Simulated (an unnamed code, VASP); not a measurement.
# NaGeBr5 at 2 levels of theory: results, times and hardware

The system is a crystal of composition NaGeBr5. A relaxation of cell and atoms at the r²SCAN+rVV10 level (7 atoms, 6×6×4 k mesh) needed 48 min in VASP, with 1 MPI rank on an Intel Xeon (Emerald Rapids).

Starting cell: 7 atoms, space group P4/mmm, edges of 4.921, 4.921 and 7.449 Å, angles of 90°, 25.77 Å³ per atom. Relaxation of cell and atoms, run with VASP 6.6.1. Settings: plane waves to 550 eV with PAW (Br, Ge_d, Na_pv); a 6×6×4 k mesh; no spin polarisation. r²SCAN+rVV10 took 48 min with 1 MPI rank on an Intel Xeon (Emerald Rapids). Result: relaxed volume 26.46 Å³/atom, no gap.

The time of r²SCAN+rVV10 includes a first relaxation with PBE, which took 13 min.

Starting cell: 7 atoms, space group P1, edges of 5.076, 4.983 and 7.372 Å, angles of 90.1°, 89.7° and 91.9°, 26.62 Å³ per atom. Relaxation of cell and atoms, computed with the unnamed code. Settings: plane waves to 420 eV with PAW; a 4×4×4 k mesh; no spin polarisation; PBEsol. Result: relaxed volume 34.89 Å³/atom, gap 0.84 eV.

Each step of the r²SCAN+rVV10 run was launched with `mpirun -np 1 vasp_std > vasp.out`.

Times are wall-clock times, each measured once on a shared host, where other jobs can slow it. Gaps are read on the k mesh, which can miss the band edges. Results belong to these settings; their convergence is not shown here.
